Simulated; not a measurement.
# CH6BFMgSi: results and run times by method

CH6BFMgSi has 11 atoms, and is taken here as neutral and with spin multiplicity 1. A run at the CCSD(T)/def2-SVP level (108 basis functions) finished in 13 s, on 2 threads of an Arm Neoverse V1. Every run below took under a minute.

Neighbour distances include: Mg–Si 2.71 Å, Mg–F 1.77 Å, Si–C 1.90 Å, B–Si 2.15 Å. Single points, run with an electronic-structure code. Hardware for each run: 2 threads of an Arm Neoverse V1.

| Method | Basis | Energy (hartree) | Correlation energy (hartree) | HOMO–LUMO gap (eV) | Dipole (D) | Wall time | Notes |
| --- | --- | --- | --- | --- | --- | --- | --- |
| PBE0 | def2-TZVPD (246 functions) | −655.71539 | – | 5.85 | 2.71 | 11 s | also forces |
| MP2 | def2-TZVPP (251 functions) | −655.03275 | −0.88038 | – | – | 6.3 s | 9 frozen orbitals |
| CCSD(T) | def2-SVP (108 functions) | −654.42398 | −0.64196 | – | – | 13 s | 9 frozen orbitals |

No ratio to PBE0/def2-TZVPD is drawn for MP2/def2-TZVPP or CCSD(T)/def2-SVP, since the runs differ in settings.

The CCSD(T)/def2-SVP run was launched with `dft run input.yaml --threads 2 --pin off --max-ram 4350MiB --events-out events.jsonl --progress --plain --runs-dir runs`.

Each time is the wall time of a single run on a shared host, where other jobs can slow it. The program was a development build of December 2026, and later builds may differ in speed. Unless noted, its times include a search for a lower state from other starts. The results hold for the settings shown, and need not be converged.
